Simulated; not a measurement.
# Timings for CH2ClGaS: BLYP, CCSD(T) and more

CH2ClGaS has 6 atoms, and is taken here as neutral and with spin multiplicity 1. A run at the CCSD(T)/def2-TZVPP level (191 basis functions) needed 59 s, on 2 threads of an Intel Xeon Platinum 8223CL.

Neighbour distances: Ga–Cl 2.27 Å, C–S 1.60 Å, C–H 1.09 Å. No bond of normal length joins GaCl and CH2S, which come within 2.51 Å. Single points, computed with an electronic-structure code. Hardware for each run: 2 threads of an Intel Xeon Platinum 8223CL.

| Method | Basis | Energy (hartree) | Correlation energy (hartree) | HOMO–LUMO gap (eV) | Dipole (D) | Wall time | Notes |
| --- | --- | --- | --- | --- | --- | --- | --- |
| BLYP-D4 | def2-TZVPP (191 functions) | −2822.70874 | – | 1.57 | – | 2.2 s |  |
| revPBE-D4 | def2-TZVPP (191 functions) | −2822.34573 | – | 1.52 | – | 2.1 s |  |
| B97M-V | def2-TZVPP (191 functions) | −2822.04011 | – | 1.84 | – | 8.5 s |  |
| r²SCAN-D4 | def2-TZVPP (191 functions) | −2822.53652 | – | 1.82 | 2.63 | 4.8 s | also forces |
| CAM-B3LYP-D4 | def2-TZVPP (191 functions) | −2822.75619 | – | 5.91 | – | 4.5 s |  |
| HSE06-D4 | def2-TZVPP (191 functions) | −2822.02510 | – | 2.67 | – | 4.1 s |  |
| PBE0-D4 | def2-TZVPP (191 functions) | −2822.04299 | – | 3.45 | – | 3.8 s |  |
| PBE-QIDH | def2-TZVPP (191 functions) | −2821.51665 | – | – | – | 7.5 s | 20 frozen orbitals |
| MP2 | def2-QZVPP (346 functions) | −2820.47745 | −1.02297 | – | – | 35 s | 20 frozen orbitals |
| RPA@PBE | def2-TZVPP (191 functions) | −2820.51343 | −1.18720 | – | – | 4.6 s | 20 frozen orbitals |
| CCSD(T) | def2-TZVPP (191 functions) | −2820.19202 | −0.80294 | – | – | 59 s | 20 frozen orbitals |

On like hardware and at like settings, PBE-QIDH/def2-TZVPP took about 3.4 times as long as BLYP-D4/def2-TZVPP, RPA@PBE/def2-TZVPP about 2.1 times and CCSD(T)/def2-TZVPP about 27 times. No ratio to BLYP-D4/def2-TZVPP is drawn for r²SCAN-D4/def2-TZVPP or MP2/def2-QZVPP, since the runs differ in settings.

The CCSD(T)/def2-TZVPP run was launched with `dft run in.yaml --threads 2 --pin off --events-out ev --progress --plain --max-ram 4352MiB`.

Each time is the wall time of a single run on a shared host, where other jobs can slow it. The times of the program are those of a development build of December 2026. Unless noted, its times include a search for a lower state from other starts. Results belong to these settings; their convergence is not shown here.
